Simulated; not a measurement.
# How long does CCSD(T) take for C4H4FNS2?

C4H4FNS2 (SMILES Nc1cc(S)c(F)s1) has 12 atoms, and is taken here as neutral and with spin multiplicity 1. A run at the CCSD(T)/def2-SVP level (140 basis functions) took 62 s, on 2 threads of an Arm Neoverse V1. Every run below took under five minutes.

Neighbour distances include: C–S 1.76 to 1.78 Å, C–F 1.33 Å, C–N 1.39 Å, C–C 1.38 to 1.44 Å. Single points, computed with an electronic-structure code. Each one ran with 2 threads of an Arm Neoverse V1.

| Method | Basis | Energy (hartree) | Correlation energy (hartree) | Wall time | Notes |
| --- | --- | --- | --- | --- | --- |
| MP2 | def2-TZVPP (326 functions) | −1104.28088 | −1.43451 | 22 s | 16 frozen orbitals |
| CCSD(T) | def2-SVP (140 functions) | −1103.43235 | −1.22583 | 62 s | 16 frozen orbitals |

No cost ratio is given, since the runs differ in settings.

Another geometry was used too. Neighbour distances include: C–S 1.74 to 1.76 Å, C–F 1.34 Å, C–N 1.37 Å, C–C 1.36 to 1.42 Å. Single point, run with an electronic-structure code. Settings: def2-SVP (140 functions); no search from other starts. r²SCAN-D4 took 4.2 s on 2 threads of an Arm Neoverse V1. Result: energy −1105.08675 hartree, HOMO–LUMO gap 4.01 eV.

The CCSD(T)/def2-SVP run was launched with `dft run input.yaml --threads 2 --pin off --max-ram 5220MiB --events-out events.jsonl --progress --plain --runs-dir runs`.

Each time is the wall time of a single run on a shared host, where other jobs can slow it. The times of the program are those of a development build of December 2026. Unless noted, its times include a search for a lower state from other starts. Results belong to these settings; their convergence is not shown here.
